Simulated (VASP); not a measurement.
# How long does r²SCAN take for Sc3InB?

The system is a crystal of composition Sc3InB. A relaxation of cell and atoms at the r²SCAN level (5 atoms, 7×7×7 k mesh) needed 3.7 min in VASP, with 1 MPI rank on an Intel Xeon 6975P-C (Granite Rapids). Every run below took under five minutes.

Starting cell: 5 atoms, space group Pm-3m, edges of 4.560 Å, angles of 90°, 18.96 Å³ per atom. Relaxations of cell and atoms, computed with VASP 6.6.1. Settings: plane waves to 600 eV with PAW (B, In_d, Sc_sv); no spin polarisation.
- PBE (4×4×4 mesh): 61 s with 1 MPI rank on an Intel Xeon Platinum 8488C (Sapphire Rapids); relaxed volume 20.67 Å³/atom, no gap
- r²SCAN (7×7×7 mesh): 3.7 min with 1 MPI rank on an Intel Xeon 6975P-C (Granite Rapids); relaxed volume 20.61 Å³/atom, no gap

No ratio is drawn from the two times, since the runs differ in hardware and settings. The time of r²SCAN includes a first step with PBE, which took 24 s.

Each step of the r²SCAN run was launched with `mpirun -np 1 vasp_std > vasp.out`.

Each time is the wall time of a single run on a host shared with other jobs, which makes it rough. Results belong to these settings; their convergence is not shown here.
